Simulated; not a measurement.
# Timings for WH5ClF2: PBE and PBE0

WH5ClF2 has 9 atoms, and is taken here as neutral and with spin multiplicity 1. A geometry optimisation at the PBE0-D4/def2-SVP level (103 basis functions) finished in 18 s, on 2 threads of an Intel Xeon 6975P-C (Granite Rapids). Every run below took under a minute.

Neighbour distances at the start: W–Cl 2.37 Å, W–F 1.87 Å, W–H 1.65 to 1.68 Å, F–H 0.93 Å. No bond of normal length joins WH4ClF and HF, which come within 2.57 Å. Geometry optimisation, computed with an electronic-structure code. Settings: def2-SVP (103 functions); core potential. PBE0-D4 took 18 s on 2 threads of an Intel Xeon 6975P-C (Granite Rapids). Result: energy −729.35000 hartree, dipole 2.44 D.

Neighbour distances at the start: W–Cl 2.36 Å, W–F 1.83 Å, W–H 1.68 to 1.71 Å, F–H 0.93 Å. No bond of normal length joins WH4ClF and HF, which come within 1.86 Å. Geometry optimisation, computed with an electronic-structure code. Settings: def2-SVP (103 functions); core potential. PBE took 28 s on 2 threads of an Intel Xeon 6975P-C (Granite Rapids). Result: energy −729.37065 hartree, dipole 0.26 D.

The PBE0-D4 run was launched with `dft run input.yaml --threads 2 --pin off --max-ram 3072MiB --backend cpu --events-out ev --progress --plain --runs-dir out`.

Each time is the wall time of a single run on a host shared with other jobs, which makes it rough. The times of the program are those of a development build of December 2026. Unless noted, its times include a search for a lower state from other starts. Results belong to these settings; their convergence is not shown here.
